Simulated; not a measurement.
What PBE and CCSD cost for CClSi

CClSi has 3 atoms, and is taken here as neutral and with spin multiplicity 2. A run at the CCSD/cc-pVDZ level (50 basis functions) needed 11 s, on 1 thread of an Intel Xeon 6975P-C (Granite Rapids). Every run below took under a minute.

Neighbour distances: Si–Cl 2.08 Å, Si–C 1.86 Å. Single points, run with an electronic-structure code.

Method         Basis                   Energy (hartree)  Correlation energy (hartree)  Wall time  Hardware                                            Notes
PBE            cc-pVTZ (98 functions)  −787.27329        –                             19 s       1 × NVIDIA H100 + 2 threads, AMD EPYC 7R13 (Zen 3)  unrestricted
B97M-V         cc-pVTZ (98 functions)  −787.46259        –                             28 s       1 × NVIDIA H100 + 2 threads, AMD EPYC 7R13 (Zen 3)  unrestricted
r²SCAN         cc-pVTZ (98 functions)  −787.57934        –                             14 s       1 × NVIDIA H100 + 2 threads, AMD EPYC 7R13 (Zen 3)  unrestricted
HF             cc-pVTZ (98 functions)  −786.20701        –                             16 s       1 thread, AMD EPYC 7R13 (Zen 3)                     unrestricted
B3LYP          cc-pVTZ (98 functions)  −787.69073        –                             9.5 s      1 × NVIDIA H100 + 2 threads, AMD EPYC 7R13 (Zen 3)  unrestricted
PBE0           cc-pVTZ (98 functions)  −787.33491        –                             13 s       1 × NVIDIA H100 + 2 threads, AMD EPYC 7R13 (Zen 3)  unrestricted
ωB97M-V        cc-pVTZ (98 functions)  −787.60134        –                             13 s       1 × NVIDIA H100 + 2 threads, AMD EPYC 7R13 (Zen 3)  unrestricted
B2PLYP         cc-pVTZ (98 functions)  −787.37023        –                             22 s       1 × NVIDIA H100 + 2 threads, AMD EPYC 7R13 (Zen 3)  11 frozen orbitals; unrestricted
MP2            cc-pVDZ (50 functions)  −786.44032        −0.29845                      2.6 s      1 thread, Intel Xeon 6975P-C (Granite Rapids)       no frozen orbitals; restricted open-shell
RPA@PBE        cc-pVTZ (98 functions)  −786.83689        −0.67852                      31 s       1 × NVIDIA H100 + 2 threads, AMD EPYC 7R13 (Zen 3)  11 frozen orbitals; unrestricted
MRCISD+Q(5,4)  6-31G (35 functions)    −786.19015        –                             1.6 s      1 thread, Intel Xeon 6975P-C (Granite Rapids)       frozen core; restricted open-shell
CCSD           cc-pVDZ (50 functions)  −786.47478        −0.33291                      11 s       1 thread, Intel Xeon 6975P-C (Granite Rapids)       11 frozen orbitals; restricted open-shell

No ratio to PBE/cc-pVTZ is drawn for the higher levels, because of different hardware or settings or searches for a lower state. ⟨S²⟩ of the unrestricted determinant reaches 1.86, against 0.75 for a pure spin state.

The CCSD/cc-pVDZ run was launched with:
    dft run in.yaml --threads 1 --pin off --events-out ev --progress --plain --max-ram 2393MiB

Times are wall-clock times, each measured once on a shared host, where other jobs can slow it. Other jobs may have used the GPU too. The program was a development build of December 2026, and later builds may differ in speed. Unless noted, its times include a search for a lower state from other starts. Results belong to these settings; their convergence is not shown here.
